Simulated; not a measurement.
Timings for InAlSnNH3: PBE0, CCSD(T) and more

InAlSnNH3 has 7 atoms, and is taken here as neutral and with spin multiplicity 1. A run at the CCSD(T)/def2-SVP level (99 basis functions) finished in 14 s, on 1 thread of an Intel Xeon 6975P-C (Granite Rapids). Every run below took under a minute.

Neighbour distances include: In–Sn 3.34 Å, Al–Sn 2.65 Å, Sn–N 2.44 Å, In–N 2.29 Å. Single points, computed with an electronic-structure code. Settings: core potential. Hardware for each run: 1 thread of an Intel Xeon 6975P-C (Granite Rapids).

Method   Basis                       Energy (hartree)  Correlation energy (hartree)  HOMO–LUMO gap (eV)  Dipole (D)  Wall time  Notes
PBE0     def2-TZVPD (219 functions)  −703.32603        –                             3.64                1.33        11 s       also forces
MP2      def2-TZVPP (215 functions)  −701.62955        −0.89491                      –                   –           9.6 s      14 frozen orbitals
CCSD(T)  def2-SVP (99 functions)     −701.04409        −0.47209                      –                   –           14 s       14 frozen orbitals

No ratio to PBE0/def2-TZVPD is drawn for MP2/def2-TZVPP or CCSD(T)/def2-SVP, since the runs differ in settings.

The CCSD(T)/def2-SVP run was launched with:
    dft run input.yaml --threads 1 --pin off --max-ram 2610MiB --events-out events.jsonl --progress --plain --runs-dir runs

Each time is the wall time of a single run on a host shared with other jobs, which makes it rough. The times of the program are those of a development build of December 2026. Unless noted, its times include a search for a lower state from other starts. Results belong to these settings; their convergence is not shown here.
